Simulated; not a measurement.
# C6H3ClN2: results and run times by method

C6H3ClN2 (SMILES C#Cc1ncncc1Cl) has 12 atoms, and is taken here as neutral and with spin multiplicity 1. A run at the CCSD(T)/def2-SVP level (145 basis functions) finished in 82 s, on 2 threads of an Arm Neoverse V1.

Neighbour distances: C–Cl 1.73 Å, C–N 1.34 to 1.35 Å, C–C 1.22 to 1.43 Å, C–H 1.08 to 1.10 Å. Single points, computed with an electronic-structure code. Each run used 2 threads of an Arm Neoverse V1.

| Method | Basis | Energy (hartree) | Correlation energy (hartree) | Wall time | Notes |
| --- | --- | --- | --- | --- | --- |
| MP2 | def2-TZVPP (332 functions) | −798.89374 | −1.49527 | 26 s | 13 frozen orbitals |
| CCSD(T) | def2-SVP (145 functions) | −798.16341 | −1.30309 | 82 s | 13 frozen orbitals |

No cost ratio is given, since the runs differ in settings.

Another geometry was used too. Neighbour distances: C–Cl 1.72 Å, C–N 1.32 to 1.33 Å, C–C 1.20 to 1.42 Å, C–H 1.05 to 1.08 Å. Single point, computed with an electronic-structure code. Settings: def2-SVP (145 functions); no search from other starts. r²SCAN-D4 took 4.5 s on 2 threads of an Arm Neoverse V1. Result: energy −799.44576 hartree, HOMO–LUMO gap 3.54 eV.

The CCSD(T)/def2-SVP run was launched with `dft run input.yaml --threads 2 --pin off --max-ram 5220MiB --events-out events.jsonl --progress --plain --runs-dir runs`.

Each time is the wall time of a single run on a shared host, where other jobs can slow it. The times of the program are those of a development build of December 2026. Unless noted, its times include a search for a lower state from other starts. Results belong to these settings; their convergence is not shown here.
